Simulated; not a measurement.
# How long does PBE0 take for Cu5?

Cu5 has 5 atoms, and is taken here with a charge of −1 and with spin multiplicity 3, which need not be its ground state. A run at the PBE0-D4/def2-TZVPD level (240 basis functions) finished in 27 s, on 4 threads of an Arm Neoverse V2. Every run below took under a minute.

Neighbour distances: Cu–Cu 2.32 to 2.38 Å. Single points, computed with an electronic-structure code. Settings: def2-TZVPD (240 functions); unrestricted; no search from other starts. Each run used 4 threads of an Arm Neoverse V2.

| Method | Energy (hartree) | Wall time | Notes |
| --- | --- | --- | --- |
| PBE-D4 | −8201.56579 | 13 s | started from an earlier run |
| r²SCAN-D4 | −8202.68826 | 31 s | started from an earlier run |
| PBE0-D4 | −8201.50354 | 27 s |  |

No ratio to PBE-D4 is drawn for r²SCAN-D4 or PBE0-D4, because of different settings or a start from an earlier run. The highest filled level lies above zero in at least one run, where the extra charge is then held only by the finite basis.

The PBE0-D4 run was launched with `dft run in.yaml --threads 4 --pin off --events-out ev --progress --plain --max-ram 4787MiB`.

Times are wall-clock times, each measured once on a shared host, where other jobs can slow it. The times of the program are those of a development build of December 2026. The results hold for the settings shown, and need not be converged.
